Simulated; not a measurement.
# Si3H5 at 6 levels of theory: results, times and hardware

Si3H5 has 8 atoms, and is taken here with a charge of +1 and with spin multiplicity 1. A run at the CCSD(T)/def2-TZVPP level (196 basis functions) took 32 s, on 2 threads of an Arm Neoverse V1.

Neighbour distances: Si–Si 2.14 to 2.40 Å, Si–H 1.48 to 1.71 Å. Single points, run with an electronic-structure code. Settings: def2-TZVPP (196 functions). Hardware for each run: 2 threads of an Arm Neoverse V1.
- PBE-D4: 2.3 s; energy −870.69726 hartree
- r²SCAN-D4: 4.8 s; energy −871.05587 hartree
- B3LYP-D4: 3.1 s; energy −871.21466 hartree
- PBE0-D4: 3.2 s; energy −870.77323 hartree, HOMO–LUMO gap 3.75 eV
- ωB97M-V: 12 s; energy −871.05712 hartree
- CCSD(T) (15 frozen orbitals): 32 s; energy −869.79104 hartree, correlation energy −0.42010 hartree

On like hardware and at like settings, r²SCAN-D4 took about 2.1 times as long as PBE-D4, ωB97M-V about 5.0 times and CCSD(T) about 14 times.

The CCSD(T) run was launched with `dft run in.yaml --threads 2 --pin off --events-out ev --progress --plain --max-ram 4352MiB`.

Times are wall-clock times, each measured once on a shared host, where other jobs can slow it. The times of the program are those of a development build of December 2026. Unless noted, its times include a search for a lower state from other starts. The results hold for the settings shown, and need not be converged.
